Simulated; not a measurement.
# What PBE and r²SCAN cost for CuO2F

The system is a crystal of composition CuO2F. A run at the r²SCAN+U level (8 atoms, 8×8×8 k mesh) finished in 34 s, on 32 threads of an Arm Neoverse N1.

Cell: 8 atoms, space group Imm2, edges of 6.513 Å, angles of 152.4°, 53.3° and 135.4°, 11.18 Å³ per atom. Single points with forces and stress, computed with an electronic-structure code. Settings: an 8×8×8 k mesh; no spin polarisation. Each run used 32 threads of an Arm Neoverse N1.

| Method | Basis | Gap (eV) | Pressure (GPa) | Largest force (eV/Å) | Wall time | Notes |
| --- | --- | --- | --- | --- | --- | --- |
| PBE | PAW, 420 eV | none | −0.7 | 0.445 | 2.7 s |  |
| PBEsol | PAW (another set), 1300 eV | none | −6.4 | 0.801 | 18 s |  |
| r²SCAN+U | PAW, 500 eV | none | −5.4 | 1.576 | 34 s | U = 4.5 eV on Cu |

No ratio to PBE is drawn for r²SCAN+U, since the runs differ in settings.

The r²SCAN+U run was launched with `dft run input.yaml --threads 32 --pin off --max-ram 65536MiB --backend cpu --events-out ev --progress --plain --runs-dir out`.

Each time is the wall time of a single run on a host that no other job shared. The program was a development build of December 2026, and later builds may differ in speed. Results belong to these settings; their convergence is not shown here.
